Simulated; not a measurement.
How long does CCSD(T) take for C3H8OSi?

C3H8OSi (SMILES OCC=C[SiH3]) has 13 atoms, and is taken here as neutral and with spin multiplicity 1. A run at the CCSD(T)/def2-TZVPP level (278 basis functions) finished in 3.7 min, on 4 threads of an Arm Neoverse V1.

Neighbour distances include: Si–C 1.86 Å, C–O 1.41 Å, C–C 1.33 to 1.49 Å, Si–H 1.49 Å. Single points, computed with an electronic-structure code. Each run used 4 threads of an Arm Neoverse V1.

Method     Basis                       Energy (hartree)  Correlation energy (hartree)  HOMO–LUMO gap (eV)  Dipole (D)  Wall time  Notes
LDA        def2-TZVPP (278 functions)  −481.06753        –                             4.68                –           1.4 s
BLYP-D4    def2-TZVPP (278 functions)  −483.83882        –                             4.81                –           2.3 s
B97M-V     def2-TZVPP (278 functions)  −483.80457        –                             5.41                –           11 s
r²SCAN-D4  def2-TZVPP (278 functions)  −483.76122        –                             5.27                0.97        5.5 s      also forces
HSE06-D4   def2-TZVPP (278 functions)  −483.53733        –                             6.38                –           3.5 s
PBE0-D4    def2-TZVPP (278 functions)  −483.55528        –                             7.16                –           3.1 s
ωB97X-V    def2-TZVPP (278 functions)  −483.79409        –                             11.72               –           8.5 s
PBE-QIDH   def2-TZVPP (278 functions)  −483.43476        –                             –                   –           6.5 s      9 frozen orbitals
MP2        def2-QZVPP (538 functions)  −483.05439        −0.92179                      –                   –           29 s       9 frozen orbitals
RPA@PBE    def2-TZVPP (278 functions)  −483.50346        −1.44756                      –                   –           6.0 s      9 frozen orbitals
CCSD(T)    def2-TZVPP (278 functions)  −483.06273        −0.94817                      –                   –           3.7 min    9 frozen orbitals

On like hardware and at like settings, PBE-QIDH/def2-TZVPP took about 4.7 times as long as LDA/def2-TZVPP, RPA@PBE/def2-TZVPP about 4.3 times and CCSD(T)/def2-TZVPP about 160 times. No ratio to LDA/def2-TZVPP is drawn for r²SCAN-D4/def2-TZVPP or MP2/def2-QZVPP, since the runs differ in settings.

The CCSD(T)/def2-TZVPP run was launched with:
    dft run in.yaml --threads 4 --pin off --events-out ev --progress --plain --max-ram 10444MiB

Each time is the wall time of a single run on a shared host, where other jobs can slow it. The program was a development build of December 2026, and later builds may differ in speed. Unless noted, its times include a search for a lower state from other starts. The results hold for the settings shown, and need not be converged.
